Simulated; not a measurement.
# CH7ClSi2: results and run times by method

CH7ClSi2 has 11 atoms, and is taken here with a charge of −1 and with spin multiplicity 2. A run at the PBE-QIDH/cc-pVTZ-DK level (230 basis functions) finished in 49 s, on 4 threads of an Arm Neoverse V1. Every run below took under five minutes.

Neighbour distances: C–Cl 1.80 Å, Si–C 1.88 Å, Si–H 1.48 to 1.49 Å, C–H 1.09 Å. Single points, computed with an electronic-structure code. Settings: unrestricted. Each run used 4 threads of an Arm Neoverse V1.
- B97 (aug-cc-pVTZ, 357 functions): 3.3 min; energy −1081.38152 hartree
- PBE-QIDH (cc-pVTZ-DK, 230 functions; 16 frozen orbitals; also forces): 49 s; energy −1083.42131 hartree

No cost ratio is given, since the runs differ in settings.

The PBE-QIDH/cc-pVTZ-DK run was launched with `dft run in.yaml --threads 4 --pin off --events-out ev --progress --plain --max-ram 10444MiB`.

Times are wall-clock times, each measured once on a shared host, where other jobs can slow it. The program was a development build of December 2026, and later builds may differ in speed. Unless noted, its times include a search for a lower state from other starts. Results belong to these settings; their convergence is not shown here.
